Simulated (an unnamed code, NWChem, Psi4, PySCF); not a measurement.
# The cost of calculations on CH6N2

CH6N2 (SMILES CNN) has 9 atoms, and is taken here as neutral and with spin multiplicity 3, which need not be its ground state. A run at the CCSD(T)/aug-cc-pVDZ level (123 basis functions) finished in 94 s in the unnamed code, on 1 thread of an Arm Neoverse V1.

Neighbour distances: N–N 1.41 Å, C–N 1.44 Å, N–H 1.01 to 1.02 Å, C–H 1.09 to 1.10 Å. Single points, run with the unnamed code. Settings: unrestricted. Each run used 1 thread of an Arm Neoverse V1.

| Method | Basis | Energy (hartree) | Correlation energy (hartree) | Wall time | Notes |
| --- | --- | --- | --- | --- | --- |
| PBE | cc-pVDZ (72 functions) | −150.76755 | – | 9.3 s |  |
| SVWN5 | cc-pVDZ (72 functions) | −149.66434 | – | 4.8 s |  |
| r²SCAN | cc-pVDZ (72 functions) | −150.86289 | – | 19 s |  |
| HF | cc-pVDZ (72 functions) | −149.99408 | – | 3.0 s |  |
| HSE06 | cc-pVDZ (72 functions) | −150.76387 | – | 17 s |  |
| PBE0 | cc-pVDZ (72 functions) | −150.77164 | – | 17 s |  |
| ωB97M-V | cc-pVDZ (72 functions) | −150.85753 | – | 2.5 min |  |
| B2PLYP | cc-pVDZ (72 functions) | −150.77453 | – | 12 s | 3 frozen orbitals |
| MP2 | cc-pVDZ (72 functions) | −150.45889 | −0.46481 | 3.3 s | 3 frozen orbitals |
| RPA@PBE | cc-pVDZ (72 functions) | −150.76102 | −0.83054 | 18 s | 3 frozen orbitals |
| CCSD(T) | cc-pVDZ (72 functions) | −150.52000 | −0.52593 | 14 s | 3 frozen orbitals |
| CCSD(T) | aug-cc-pVDZ (123 functions) | −150.60586 | −0.54512 | 94 s | 3 frozen orbitals |

No ratio to PBE/cc-pVDZ is drawn for the higher levels, because of different settings or searches for a lower state. MP2/cc-pVDZ gives 88 % of the correlation energy of CCSD(T)/cc-pVDZ.

The geometry is the same as above. Single points, computed with Psi4 1.11. Settings: cc-pVDZ (72 functions); unrestricted.

| Method | Energy (hartree) | Correlation energy (hartree) | Dipole (D) | Notes |
| --- | --- | --- | --- | --- |
| PBE | −150.76755 | – | 1.62 |  |
| r²SCAN | −150.86289 | – | 2.06 |  |
| HF | −149.99408 | – | 3.17 | also forces |
| B3LYP | −150.95119 | – | 1.71 |  |
| DSD-PBEP86 | −150.61614 | – | – | 3 frozen orbitals; density fitting for correlation |
| MP2 | −150.45889 | −0.46481 | – | 3 frozen orbitals |
| MP3 | −150.49372 | −0.49965 | – | 3 frozen orbitals |
| CCSD(T) | −150.52000 | −0.52592 | – | 3 frozen orbitals |

MP2 gives 88 % of the correlation energy of CCSD(T). The T1 diagnostic reaches 0.056, so coupled cluster is less dependable here than usual.

The geometry is the same as above. Single points, run with NWChem 7.3.0. Settings: cc-pVDZ (72 functions); unrestricted.

| Method | Energy (hartree) | Correlation energy (hartree) | Dipole (D) | Notes |
| --- | --- | --- | --- | --- |
| PBE | −150.76755 | – | 1.62 |  |
| r²SCAN | −150.86289 | – | 2.06 |  |
| HF | −149.99408 | – | 3.17 |  |
| B3LYP | −150.95119 | – | 1.71 |  |
| B2PLYP | −150.77453 | – | – | 3 frozen orbitals |
| MP2 | −150.45889 | −0.46481 | – | 3 frozen orbitals |
| MP3 | −150.49373 | −0.49965 | – | 3 frozen orbitals |
| CCSD(T) | −150.52000 | −0.52592 | – | 3 frozen orbitals |

MP2 gives 88 % of the correlation energy of CCSD(T).

The geometry is the same as above. Single points, run with PySCF 2.14.0. Settings: cc-pVDZ (72 functions); unrestricted. Each one ran with 1 thread of an Arm Neoverse V1.

| Method | Energy (hartree) | Correlation energy (hartree) | Dipole (D) | Notes |
| --- | --- | --- | --- | --- |
| PBE | −150.76755 | – | 1.62 |  |
| r²SCAN | −150.86288 | – | 2.06 |  |
| B3LYP | −150.95119 | – | 1.71 |  |
| B2PLYP | −150.77453 | – | – | 3 frozen orbitals |
| CCSD(T) | −150.52000 | −0.52592 | – | 3 frozen orbitals |

The CCSD(T)/aug-cc-pVDZ run was launched with `dft run molecule.yaml --threads 1 --pin off --max-ram 3480MiB --events-out events.jsonl --progress --plain --runs-dir runs`.

Times are wall-clock times, each measured once on a shared host, where other jobs can slow it. The unnamed code was a development build of December 2026, and later builds may differ in speed. Unless noted, its times include a search for a lower state from other starts. The results hold for the settings shown, and need not be converged.
